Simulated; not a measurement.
# The cost of calculations on AlH2SeF3

AlH2SeF3 (SMILES [F][Al-]([F])([F])[SeH2+]) has 7 atoms, and is taken here as neutral and with spin multiplicity 1. A run at the CCSD(T)/def2-TZVPP level (211 basis functions) finished in 2.3 min, on 4 threads of an Arm Neoverse V1. Every run below took under five minutes.

Neighbour distances: Al–Se 2.59 Å, Al–F 1.65 Å, Se–H 1.47 Å. Single points, computed with an electronic-structure code. Each run used 4 threads of an Arm Neoverse V1.

| Method | Basis | Energy (hartree) | Correlation energy (hartree) | HOMO–LUMO gap (eV) | Dipole (D) | Wall time | Notes |
| --- | --- | --- | --- | --- | --- | --- | --- |
| BLYP-D4 | def2-TZVPP (211 functions) | −2945.14284 | – | 5.80 | – | 1.7 s |  |
| revPBE-D4 | def2-TZVPP (211 functions) | −2944.76078 | – | 5.86 | – | 1.7 s |  |
| B97M-V | def2-TZVPP (211 functions) | −2944.50788 | – | 6.51 | – | 8.0 s |  |
| r²SCAN-D4 | def2-TZVPP (211 functions) | −2944.95869 | – | 6.47 | 4.89 | 4.1 s | also forces |
| HSE06-D4 | def2-TZVPP (211 functions) | −2944.41476 | – | 7.38 | – | 3.0 s |  |
| PBE0-D4 | def2-TZVPP (211 functions) | −2944.43024 | – | 8.17 | – | 2.8 s |  |
| r²SCANh-D4 | def2-TZVPP (211 functions) | −2944.93686 | – | 7.31 | – | 4.8 s |  |
| PBE-QIDH | def2-TZVPP (211 functions) | −2943.99545 | – | – | – | 4.6 s | 17 frozen orbitals |
| MP2 | def2-QZVPP (390 functions) | −2943.21838 | −1.50292 | – | – | 15 s | 17 frozen orbitals |
| RPA@PBE | def2-TZVPP (211 functions) | −2943.25482 | −1.68099 | – | – | 4.9 s | 17 frozen orbitals |
| CCSD(T) | def2-TZVPP (211 functions) | −2942.80726 | −1.16244 | – | – | 2.3 min | 17 frozen orbitals |

At the same numerical settings on the same kind of machine, PBE-QIDH/def2-TZVPP took about 2.7 times as long as BLYP-D4/def2-TZVPP, RPA@PBE/def2-TZVPP about 2.9 times and CCSD(T)/def2-TZVPP about 81 times. No ratio to BLYP-D4/def2-TZVPP is drawn for r²SCAN-D4/def2-TZVPP or MP2/def2-QZVPP, since the runs differ in settings.

The CCSD(T)/def2-TZVPP run was launched with `dft run in.yaml --threads 4 --pin off --events-out ev --progress --plain --max-ram 10444MiB`.

Each time is the wall time of a single run on a shared host, where other jobs can slow it. The program was a development build of December 2026, and later builds may differ in speed. Unless noted, its times include a search for a lower state from other starts. The results hold for the settings shown, and need not be converged.
